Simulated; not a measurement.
GaAl5: results and run times by method

GaAl5 has 6 atoms, and is taken here with a charge of +1 and with spin multiplicity 2. A run at the PBE0-D4/def2-TZVP level (233 basis functions) took 55 s, on 4 threads of an Arm Neoverse V2. Every run below took under five minutes.

Neighbour distances: Ga–Al 2.50 to 2.59 Å, Al–Al 2.52 to 2.84 Å. Single points, run with an electronic-structure code. Settings: def2-TZVP (233 functions); unrestricted; no search from other starts. Each one ran with 4 threads of an Arm Neoverse V2.

Method   Energy (hartree)  Wall time  Notes
PBE-D4   −3135.86154       14 s       started from an earlier run
PBE0-D4  −3135.98047       55 s
ωB97X-V  −3136.33827       63 s       started from an earlier run

No ratio to PBE-D4 is drawn for PBE0-D4 or ωB97X-V, because of different settings or a start from an earlier run.

The PBE0-D4 run was launched with:
    dft run in.yaml --threads 4 --pin off --events-out ev --progress --plain --max-ram 4787MiB

Times are wall-clock times, each measured once on a host shared with other jobs, which makes it rough. The times of the program are those of a development build of December 2026. The results hold for the settings shown, and need not be converged.
